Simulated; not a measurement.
# How long does PBE0 take for C2H3AgO?

C2H3AgO has 7 atoms, and is taken here with a charge of −1 and with spin multiplicity 2. A run at the PBE0-D4/def2-TZVPD level (181 basis functions) needed 16 s, on 4 threads of an Intel Xeon at 2.5 GHz, building on an earlier run.

Neighbour distances: Ag–C 2.02 to 2.08 Å, C–O 1.14 Å, C–H 1.11 Å. Single points, run with an electronic-structure code. Settings: def2-TZVPD (181 functions); unrestricted; no search from other starts; core potential; started from an earlier run. Each one ran with 4 threads of an Intel Xeon at 2.5 GHz.

| Method | Energy (hartree) | Wall time |
| --- | --- | --- |
| PBE-D4 | −300.13080 | 37 s |
| r²SCAN-D4 | −300.25963 | 36 s |
| PBE0-D4 | −300.10524 | 16 s |

No ratio to PBE-D4 is drawn for r²SCAN-D4 or PBE0-D4, because of a start from an earlier run. The highest filled level lies above zero in at least one run, where the extra charge is then held only by the finite basis.

The PBE0-D4 run was launched with `dft run in.yaml --threads 4 --pin off --events-out ev --progress --plain --max-ram 3916MiB`.

Times are wall-clock times, each measured once on a shared host, where other jobs can slow it. The times of the program are those of a development build of December 2026. The results hold for the settings shown, and need not be converged.
